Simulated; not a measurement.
# BSiNH3 at 6 levels of theory: results, times and hardware

BSiNH3 has 6 atoms, and is taken here as neutral and with spin multiplicity 2. A run at the CCSD(T)/def2-TZVPP level (146 basis functions) took 33 s, on 2 threads of an Arm Neoverse V2.

Neighbour distances: B–Si 1.95 Å, B–N 1.24 Å, Si–H 1.48 Å, N–H 0.99 Å. Single points, computed with an electronic-structure code. Settings: def2-TZVPP (146 functions); unrestricted. Each run used 2 threads of an Arm Neoverse V2.
- PBE-D4: 2.1 s; energy −370.63978 hartree
- r²SCAN-D4: 4.3 s; energy −370.82059 hartree
- B3LYP-D4: 3.0 s; energy −370.92959 hartree
- PBE0-D4: 2.5 s; energy −370.67199 hartree
- ωB97M-V: 8.0 s; energy −370.83443 hartree
- CCSD(T) (7 frozen orbitals): 33 s; energy −370.26849 hartree, correlation energy −0.44701 hartree

No ratio to PBE-D4 is drawn for the higher levels, because of different settings or searches for a lower state.

The CCSD(T) run was launched with `dft run in.yaml --threads 2 --pin off --events-out ev --progress --plain --max-ram 4352MiB`.

Each time is the wall time of a single run on a host shared with other jobs, which makes it rough. The program was a development build of December 2026, and later builds may differ in speed. Unless noted, its times include a search for a lower state from other starts. The results hold for the settings shown, and need not be converged.
